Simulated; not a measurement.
# SnPH7: results and run times by method

SnPH7 has 9 atoms, and is taken here as neutral and with spin multiplicity 1. A geometry optimisation at the PBE0-D4/def2-SVP level (79 basis functions) finished in 56 s, on 1 thread of an AMD EPYC 7R43 (Zen 3).

Neighbour distances at the start: Sn–P 2.47 Å, Sn–H 1.71 to 1.72 Å, P–H 1.43 Å, H–H 0.72 Å. No bond of normal length joins SnPH5 and H2, which come within 2.24 Å. Geometry optimisation, run with an electronic-structure code. Settings: def2-SVP (79 functions); core potential. PBE0-D4 took 56 s on 1 thread of an AMD EPYC 7R43 (Zen 3). Result: energy −559.55905 hartree, dipole 0.86 D.

Neighbour distances at the start: Sn–P 2.48 Å, Sn–H 1.73 Å, P–H 1.44 Å, H–H 0.72 Å. No bond of normal length joins SnPH5 and H2, which come within 2.23 Å. Geometry optimisation, run with an electronic-structure code. Settings: def2-SVP (79 functions); core potential. PBE took 22 s on 2 threads of an Arm Neoverse V1. Result: energy −559.50280 hartree, dipole 0.81 D.

The PBE0-D4 run was launched with `dft run input.yaml --threads 1 --pin off --max-ram 2048MiB --backend cpu --events-out ev --progress --plain --runs-dir out`.

Times are wall-clock times, each measured once on a host shared with other jobs, which makes it rough. The program was a development build of December 2026, and later builds may differ in speed. Unless noted, its times include a search for a lower state from other starts. The results hold for the settings shown, and need not be converged.
